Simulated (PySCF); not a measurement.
# The cost of calculations on C13H13Dy

C13H13Dy has 27 atoms, and is taken here as neutral and with spin multiplicity 1. A run at the B3LYP level (280 basis functions) finished in 36 s in PySCF, on 8 threads of an Arm Neoverse V1, building on an earlier run.

Neighbour distances: Dy–C 2.56 to 2.67 Å, C–C 1.42 Å, C–H 1.09 Å. Single points with forces, run with PySCF 2.14.0. Settings: Dy lcecp-1-SVP with ECP55, C def2-SVP, H def2-SVP (280 functions); density fitting; 9 f electrons in the core, outside the multiplicity; started from an earlier run. Hardware for each run: 8 threads of an Arm Neoverse V1.
- BP86: 28 s; energy −540.04334 hartree, HOMO–LUMO gap 3.55 eV, dipole 1.05 D
- HF: 20 s; energy −536.15212 hartree, HOMO–LUMO gap 9.31 eV, dipole 1.59 D
- B3LYP: 36 s; energy −539.99862 hartree, HOMO–LUMO gap 4.84 eV, dipole 1.17 D
- ωB97X: 47 s; energy −539.85394 hartree, HOMO–LUMO gap 8.99 eV, dipole 1.33 D

No ratio to BP86 is drawn for B3LYP or ωB97X, because of a start from an earlier run.

The B3LYP run was launched with `OMP_NUM_THREADS=8 python run.py`.

Times are wall-clock times, each measured once on a host shared with other jobs, which makes it rough. Results belong to these settings; their convergence is not shown here.
